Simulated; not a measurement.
# GeSiH5O3 at 8 levels of theory: results, times and hardware

GeSiH5O3 (SMILES O[SiH][O][GeH2][OH]) has 10 atoms, and is taken here as neutral and with spin multiplicity 2. A run at the CCSD(T)/def2-TZVPP level (253 basis functions) finished in 15 s, on one NVIDIA H100 GPU and 2 threads of an AMD EPYC 7R13 (Zen 3). Every run below took under five minutes.

Neighbour distances include: Ge–O 1.76 to 1.79 Å, Si–O 1.62 to 1.67 Å, Ge–H 1.53 to 1.54 Å, Si–H 1.50 Å. Single points, computed with an electronic-structure code. Settings: unrestricted.

| Method | Basis | Energy (hartree) | Correlation energy (hartree) | Dipole (D) | Wall time | Hardware | Notes |
| --- | --- | --- | --- | --- | --- | --- | --- |
| PBE-D4 | def2-TZVPP (253 functions) | −2594.68182 | – | 1.98 | 7.0 s | 2 threads, AMD EPYC 7R13 (Zen 3) | also forces |
| r²SCAN-D4 | def2-TZVPP (253 functions) | −2595.24519 | – | 2.08 | 14 s | 2 threads, AMD EPYC 7R13 (Zen 3) | also forces |
| B3LYP-D4 | def2-TZVPP (253 functions) | −2595.46588 | – | 2.14 | 12 s | 2 threads, AMD EPYC 7R13 (Zen 3) | also forces |
| PBE0-D4 | def2-TZVPP (253 functions) | −2594.76280 | – | – | 10 s | 2 threads, AMD EPYC 7R13 (Zen 3) |  |
| ωB97M-V | def2-TZVPP (253 functions) | −2595.17592 | – | 2.18 | 30 s | 2 threads, AMD EPYC 7R13 (Zen 3) | also forces |
| B2PLYP | def2-TZVPP (253 functions) | −2594.75415 | – | – | 15 s | 2 threads, AMD EPYC 7R13 (Zen 3) | 17 frozen orbitals |
| MP2 | def2-QZVPP (480 functions) | −2593.49736 | −1.40244 | – | 5.5 s | 1 × NVIDIA H100 + 2 threads, AMD EPYC 7R13 (Zen 3) | 17 frozen orbitals |
| CCSD(T) | def2-TZVPP (253 functions) | −2593.16214 | −1.13062 | – | 15 s | 1 × NVIDIA H100 + 2 threads, AMD EPYC 7R13 (Zen 3) | 17 frozen orbitals |

No ratio to PBE-D4/def2-TZVPP is drawn for the higher levels, because of different hardware or settings or searches for a lower state.

Neighbour distances at the start include: Ge–O 1.73 to 1.75 Å, Si–O 1.61 to 1.65 Å, Ge–H 1.50 Å, Si–H 1.46 Å. Geometry optimisation, computed with an electronic-structure code. Settings: def2-TZVP (208 functions); unrestricted. PBE0-D4 took 97 s on one NVIDIA H100 GPU and 2 threads of an AMD EPYC 7R13 (Zen 3). Result: energy −2594.75908 hartree, dipole 2.17 D.

The CCSD(T)/def2-TZVPP run was launched with `dft run in.yaml --threads 2 --pin off --events-out ev --progress --plain --max-ram 22528MiB --backend cuda --devices 0, --max-vram 18GiB`.

Each time is the wall time of a single run on a host shared with other jobs, which makes it rough. Other jobs may have used the GPU too. The times of the program are those of a development build of December 2026. Unless noted, its times include a search for a lower state from other starts. Results belong to these settings; their convergence is not shown here.
